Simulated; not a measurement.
# C3H6Cl at 4 levels of theory: results, times and hardware

C3H6Cl (SMILES C[C](C)Cl) has 10 atoms, and is taken here as neutral and with spin multiplicity 2. A run at the CCSD(T)/def2-SVP level (90 basis functions) needed 14 s, on 2 threads of an Arm Neoverse V2.

Neighbour distances: C–Cl 1.75 Å, C–C 1.49 Å, C–H 1.10 to 1.11 Å. Single points, computed with an electronic-structure code. Settings: unrestricted. Hardware for each run: 2 threads of an Arm Neoverse V2.

| Method | Basis | Energy (hartree) | Correlation energy (hartree) | Dipole (D) | Wall time | Notes |
| --- | --- | --- | --- | --- | --- | --- |
| PBE0 | def2-TZVPD (211 functions) | −577.84350 | – | 1.84 | 8.7 s | also forces |
| MP2 | def2-TZVPP (219 functions) | −577.30292 | −0.68474 | – | 4.8 s | 8 frozen orbitals |
| CCSD(T) | def2-SVP (90 functions) | −576.94153 | −0.61053 | – | 14 s | 8 frozen orbitals |

No ratio to PBE0/def2-TZVPD is drawn for MP2/def2-TZVPP or CCSD(T)/def2-SVP, since the runs differ in settings.

Another geometry was used too. Neighbour distances: C–Cl 1.72 Å, C–C 1.48 Å, C–H 1.09 to 1.10 Å. Single point, run with an electronic-structure code. Settings: def2-SVP (90 functions); unrestricted; no search from other starts. r²SCAN-D4 took 2.6 s on 2 threads of an Arm Neoverse V2. Result: energy −577.75015 hartree.

The CCSD(T)/def2-SVP run was launched with `dft run input.yaml --threads 2 --pin off --max-ram 4350MiB --events-out events.jsonl --progress --plain --runs-dir runs`.

Times are wall-clock times, each measured once on a host shared with other jobs, which makes it rough. The program was a development build of December 2026, and later builds may differ in speed. Unless noted, its times include a search for a lower state from other starts. Results belong to these settings; their convergence is not shown here.
